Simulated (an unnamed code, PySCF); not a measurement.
# CH4Si: results and run times by method

CH4Si has 6 atoms, and is taken here with a charge of −1 and with spin multiplicity 2. A run at the CCSD(T)/def2-TZVPP level (129 basis functions) finished in 34 s in the unnamed code, on 1 thread of an Arm Neoverse V2.

Neighbour distances: Si–C 1.99 Å, Si–H 1.57 Å, C–H 1.11 Å. Single points, computed with the unnamed code. Settings: def2-TZVPP (129 functions); unrestricted. Each one ran with 1 thread of an Arm Neoverse V2.

| Method | Energy (hartree) | Correlation energy (hartree) | Wall time | Notes |
| --- | --- | --- | --- | --- |
| PBE | −329.77207 | – | 2.5 s |  |
| r²SCAN | −329.92848 | – | 5.1 s |  |
| HF | −329.09128 | – | 1.4 s |  |
| B3LYP | −330.00977 | – | 3.3 s |  |
| ωB97M-V | −329.92453 | – | 11 s |  |
| MP2 | −329.39106 | −0.29978 | 1.8 s | 6 frozen orbitals |
| CCSD(T) | −329.43974 | −0.34846 | 34 s | 6 frozen orbitals |

No ratio to PBE is drawn for the higher levels, because of different settings or searches for a lower state. MP2 gives 86 % of the correlation energy of CCSD(T).

Another geometry was used too. Neighbour distances: Si–C 1.89 Å, Si–H 1.50 Å, C–H 1.10 Å. Single points, run with PySCF 2.14.0 (with in-house routines). Settings: ma-def2-TZVP (100 functions); unrestricted. Each run used 1 thread of an Intel Xeon Platinum 8259CL (Cascade Lake).

| Method | Energy (hartree) | Correlation energy (hartree) | Notes |
| --- | --- | --- | --- |
| HF | −329.07961 | – | density fitting |
| M06-2X | −329.92283 | – | density fitting |
| MP2 | −329.36707 | −0.28745 | 6 frozen orbitals |
| CCSD(T) | −329.41602 | −0.33640 | 6 frozen orbitals |

The highest filled level lies above zero in at least one run, where the extra charge is then held only by the finite basis. MP2 gives 85 % of the correlation energy of CCSD(T).

The CCSD(T)/def2-TZVPP run was launched with `dft run molecule.yaml --threads 1 --pin off --max-ram 3480MiB --events-out events.jsonl --progress --plain --runs-dir runs`.

Each time is the wall time of a single run on a shared host, where other jobs can slow it. The times of the unnamed code are those of a development build of December 2026. Unless noted, its times include a search for a lower state from other starts. Results belong to these settings; their convergence is not shown here.
